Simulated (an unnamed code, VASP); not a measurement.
# SnTeS4: PBEsol and r²SCAN

The system is a periodic cell of composition SnTeS4. A relaxation of cell and atoms at the r²SCAN+rVV10 level (6 atoms, 6×6×6 k mesh) needed 54 min in VASP, with 1 MPI rank on an AMD EPYC (Zen 5).

Starting cell: 6 atoms, edges of 5.553 Å, angles of 112.6°, 112.6° and 103.4°, 21.79 Å³ per atom. Relaxation of cell and atoms, run with VASP 6.6.1. Settings: plane waves to 550 eV with PAW (S, Sn_d, Te); a 6×6×6 k mesh; no spin polarisation. r²SCAN+rVV10 took 54 min with 1 MPI rank on an AMD EPYC (Zen 5). Result: relaxed volume 22.49 Å³/atom, no gap.

The time of r²SCAN+rVV10 includes a first relaxation with PBE, which took 8.7 min.

Starting cell: 6 atoms, space group I4, edges of 6.509 Å, angles of 98.9°, 98.9° and 133.7°, 30.55 Å³ per atom. Relaxation of cell and atoms, run with the unnamed code. Further output: fields on a grid. Settings: plane waves to 420 eV with PAW; a 6×6×6 k mesh; no spin polarisation; PBEsol. Result: relaxed volume 21.79 Å³/atom, no gap.

Each step of the r²SCAN+rVV10 run was launched with `mpirun -np 1 vasp_std > vasp.out`.

Times are wall-clock times, each measured once on a shared host, where other jobs can slow it. The unnamed code was a development build of December 2026. The results hold for the settings shown, and need not be converged.
